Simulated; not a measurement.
# What PBE and CCSD(T) cost for SnH4OF

SnH4OF has 7 atoms, and is taken here with a charge of +1 and with spin multiplicity 1. A run at the CCSD(T)/def2-TZVPP level (168 basis functions) needed 65 s, on 2 threads of an Arm Neoverse V1. Every run below took under five minutes.

Neighbour distances: Sn–F 2.15 Å, Sn–H 1.77 Å, O–H 0.97 Å. No bond of normal length joins H2O, SnHF and H, which come within 1.11 Å. Single points, computed with an electronic-structure code. Settings: def2-TZVPP (168 functions); core potential. Hardware for each run: 2 threads of an Arm Neoverse V1.

| Method | Energy (hartree) | Correlation energy (hartree) | HOMO–LUMO gap (eV) | Wall time | Notes |
| --- | --- | --- | --- | --- | --- |
| PBE-D4 | −391.44338 | – | – | 1.7 s |  |
| r²SCAN-D4 | −391.61725 | – | – | 3.6 s |  |
| B3LYP-D4 | −391.70633 | – | – | 2.5 s |  |
| PBE0-D4 | −391.44840 | – | 4.41 | 2.3 s |  |
| ωB97M-V | −391.51187 | – | – | 8.0 s |  |
| CCSD(T) | −390.69851 | −0.85445 | – | 65 s | 6 frozen orbitals |

At the same numerical settings on the same kind of machine, r²SCAN-D4 took about 2.1 times as long as PBE-D4, ωB97M-V about 4.7 times and CCSD(T) about 38 times.

The CCSD(T) run was launched with `dft run in.yaml --threads 2 --pin off --events-out ev --progress --plain --max-ram 4352MiB`.

Times are wall-clock times, each measured once on a host shared with other jobs, which makes it rough. The times of the program are those of a development build of December 2026. Unless noted, its times include a search for a lower state from other starts. Results belong to these settings; their convergence is not shown here.
